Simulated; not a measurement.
# How long does CCSD(T) take for Mg2Te2?

Mg2Te2 has 4 atoms, and is taken here as neutral and with spin multiplicity 1. A run at the CCSD(T)/def2-TZVPP level (164 basis functions) needed 1.8 min, on 4 threads of an Arm Neoverse V1, building on an earlier run.

Neighbour distances: Te–Te 2.84 Å, Mg–Te 2.88 Å, Mg–Mg 2.76 Å. Single points, computed with an electronic-structure code. Settings: no search from other starts; core potential; started from an earlier run. Hardware for each run: 4 threads of an Arm Neoverse V1.
- LDA (def2-TZVP, 164 functions): 0.95 s; energy −933.64795 hartree, HOMO–LUMO gap 0.77 eV
- PBE-D4 (def2-TZVP, 164 functions; also forces): 1.8 s; energy −936.04498 hartree, HOMO–LUMO gap 0.78 eV, dipole 2.48 D
- r²SCAN-D4 (def2-TZVP, 164 functions): 3.5 s; energy −936.44903 hartree, HOMO–LUMO gap 0.90 eV
- PBE0-D4 (def2-TZVP, 164 functions): 2.5 s; energy −936.11146 hartree, HOMO–LUMO gap 1.86 eV
- ωB97X-V (def2-TZVP, 164 functions): 6.5 s; energy −936.16984 hartree, HOMO–LUMO gap 4.92 eV
- CCSD(T) (def2-TZVPP, 164 functions; 10 frozen orbitals): 1.8 min; energy −934.60669 hartree, correlation energy −1.31407 hartree

No ratio to PBE-D4/def2-TZVP is drawn for the higher levels, since the runs differ in settings.

The CCSD(T)/def2-TZVPP run was launched with `dft run in.yaml --threads 4 --pin off --events-out ev --progress --plain --max-ram 4787MiB`.

Each time is the wall time of a single run on a shared host, where other jobs can slow it. The program was a development build of December 2026, and later builds may differ in speed. Results belong to these settings; their convergence is not shown here.
